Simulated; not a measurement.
# Zr31O65: results and run times by method

The system is a supercell of composition Zr31O65 with a charge of +1 per cell. A run at the HSE06 level (96 atoms, 1×1×1 shifted k mesh) needed 2.2 min, on one NVIDIA GB300 GPU and 8 threads of an Arm Neoverse V2.

Cell: 96 atoms, edges of 10.256, 10.423 and 10.590 Å, angles of 90°, 99.6° and 90°, 11.63 Å³ per atom. Single point with forces, populations and analysis of states, computed with an electronic-structure code. Settings: plane waves to 420 eV with PAW; a 1×1×1 shifted k mesh; spin-polarised; symmetry off. HSE06 took 2.2 min on one NVIDIA GB300 GPU and 8 threads of an Arm Neoverse V2. Result: gap 0.48 eV, largest force 1.783 eV/Å, net moment 1.00 μB.

At one k point in this cell, the results of HSE06 may be off. The forces show that the atoms are well away from equilibrium.

Starting cell: 96 atoms, edges of 10.256, 10.423 and 10.590 Å, angles of 90°, 99.6° and 90°, 11.63 Å³ per atom. Its atoms' positions may differ from those above. Relaxation of the atoms, computed with an electronic-structure code. Further output: populations. Settings: plane waves to 420 eV with PAW; a 1×1×1 shifted k mesh; spin-polarised; symmetry off. PBEsol took 72 s on one NVIDIA GB300 GPU and 8 threads of an Arm Neoverse V2. Result: gap 0.14 eV, net moment 1.00 μB.

The HSE06 run was launched with `dft run in.yaml --threads 8 --pin off --max-ram 118750MiB --runs-dir r --events-out ev --progress --plain --backend cuda --devices 0,`.

Each time is the wall time of a single run on a shared host, where other jobs can slow it. Other jobs may have used the GPU too. The times of the program are those of a development build of December 2026. With spin, its times can include a search for a lower state. Gaps lie between the cell's highest filled and lowest empty level on the k mesh. Some runs may not have reached the lowest state. The results hold for the settings shown, and need not be converged.
